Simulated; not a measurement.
# C2H8BIn at 11 levels of theory: results, times and hardware

C2H8BIn (SMILES C[B](C)[InH2]) has 12 atoms, and is taken here as neutral and with spin multiplicity 1. A run at the CCSD(T)/def2-TZVPP level (255 basis functions) finished in 70 s, on 4 threads of an Intel Xeon Platinum 8581C (Emerald Rapids).

Neighbour distances: In–B 2.27 Å, B–C 1.56 Å, In–H 1.74 Å, C–H 1.09 to 1.10 Å. Single points, computed with an electronic-structure code. Settings: core potential. Hardware for each run: 4 threads of an Intel Xeon Platinum 8581C (Emerald Rapids).

| Method | Basis | Energy (hartree) | Correlation energy (hartree) | HOMO–LUMO gap (eV) | Dipole (D) | Wall time | Notes |
| --- | --- | --- | --- | --- | --- | --- | --- |
| LDA | def2-TZVPP (255 functions) | −294.61431 | – | 3.15 | – | 0.80 s |  |
| BLYP-D4 | def2-TZVPP (255 functions) | −295.91231 | – | 3.23 | – | 1.2 s |  |
| B97M-V | def2-TZVPP (255 functions) | −296.03384 | – | 3.54 | – | 3.9 s |  |
| r²SCAN-D4 | def2-TZVPP (255 functions) | −296.01308 | – | 3.78 | 2.05 | 2.3 s | also forces |
| HSE06-D4 | def2-TZVPP (255 functions) | −295.86853 | – | 4.32 | – | 1.9 s |  |
| LC-ωPBE | def2-TZVPP (255 functions) | −295.97456 | – | 9.51 | – | 1.6 s |  |
| PBE0-D4 | def2-TZVPP (255 functions) | −295.87809 | – | 5.07 | – | 1.6 s |  |
| B2PLYP | def2-TZVPP (255 functions) | −295.68482 | – | – | – | 3.0 s | 7 frozen orbitals |
| MP2 | def2-QZVPP (493 functions) | −295.26401 | −0.96930 | – | – | 14 s | 7 frozen orbitals |
| RPA@PBE | def2-TZVPP (255 functions) | −295.48246 | −1.24416 | – | – | 3.5 s | 7 frozen orbitals |
| CCSD(T) | def2-TZVPP (255 functions) | −295.11146 | −0.82311 | – | – | 70 s | 7 frozen orbitals |

At the same numerical settings on the same kind of machine, B2PLYP/def2-TZVPP took about 2.5 times as long as BLYP-D4/def2-TZVPP, RPA@PBE/def2-TZVPP about 2.9 times and CCSD(T)/def2-TZVPP about 58 times. No ratio to BLYP-D4/def2-TZVPP is drawn for r²SCAN-D4/def2-TZVPP or MP2/def2-QZVPP, since the runs differ in settings.

The CCSD(T)/def2-TZVPP run was launched with `dft run in.yaml --threads 4 --pin off --events-out ev --progress --plain --max-ram 10444MiB`.

Each time is the wall time of a single run on a shared host, where other jobs can slow it. The program was a development build of December 2026, and later builds may differ in speed. Unless noted, its times include a search for a lower state from other starts. Results belong to these settings; their convergence is not shown here.
